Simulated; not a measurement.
How long does CCSD(T) take for C3H11BS?

C3H11BS has 16 atoms, and is taken here as neutral and with spin multiplicity 1. A run at the CCSD(T)/def2-TZVPP level (320 basis functions) needed 3.5 min, on 8 threads of an Arm Neoverse V2. Every run below took under five minutes.

Neighbour distances: B–C 1.58 Å, S–H 1.34 Å, C–H 1.09 to 1.10 Å. No bond of normal length joins C3H9B and H2S, which come within 2.84 Å. The geometry need not be a minimum. Single points, computed with an electronic-structure code. Each run used 8 threads of an Arm Neoverse V2.

Method     Basis                       Energy (hartree)  Correlation energy (hartree)  HOMO–LUMO gap (eV)  Wall time  Notes
BLYP-D4    def2-TZVPP (320 functions)  −543.98222        –                             –                   1.7 s
PBE-D4     def2-TZVPP (320 functions)  −543.67139        –                             –                   1.4 s
B97M-V     def2-TZVPP (320 functions)  −543.97931        –                             –                   7.0 s
r²SCAN-D4  def2-TZVPP (320 functions)  −543.93956        –                             –                   3.1 s
HF         STO-3G (40 functions)       −536.17458        –                             –                   0.10 s
B3LYP-D4   def2-TZVPP (320 functions)  −544.11671        –                             –                   2.0 s
PBE0-D4    def2-TZVPP (320 functions)  −543.73975        –                             7.93                2.3 s
ωB97M-V    def2-TZVPP (320 functions)  −543.93745        –                             –                   6.0 s
B2PLYP     def2-TZVPP (320 functions)  −543.78239        –                             –                   4.3 s      9 frozen orbitals
MP2        def2-QZVPP (628 functions)  −543.21675        −0.89730                      –                   21 s       9 frozen orbitals
RPA@PBE    def2-TZVPP (320 functions)  −543.72151        −1.47091                      –                   4.7 s      9 frozen orbitals
CCSD(T)    def2-TZVPP (320 functions)  −543.25069        −0.94952                      –                   3.5 min    9 frozen orbitals

With matching settings and hardware, B2PLYP/def2-TZVPP took about 2.9 times as long as PBE-D4/def2-TZVPP, RPA@PBE/def2-TZVPP about 3.2 times and CCSD(T)/def2-TZVPP about 140 times. No ratio to PBE-D4/def2-TZVPP is drawn for MP2/def2-QZVPP, since the runs differ in settings.

The CCSD(T)/def2-TZVPP run was launched with:
    dft run in.yaml --threads 8 --pin off --events-out ev --progress --plain --max-ram 19148MiB

Each time is the wall time of a single run on a shared host, where other jobs can slow it. The times of the program are those of a development build of December 2026. Unless noted, its times include a search for a lower state from other starts. The results hold for the settings shown, and need not be converged.
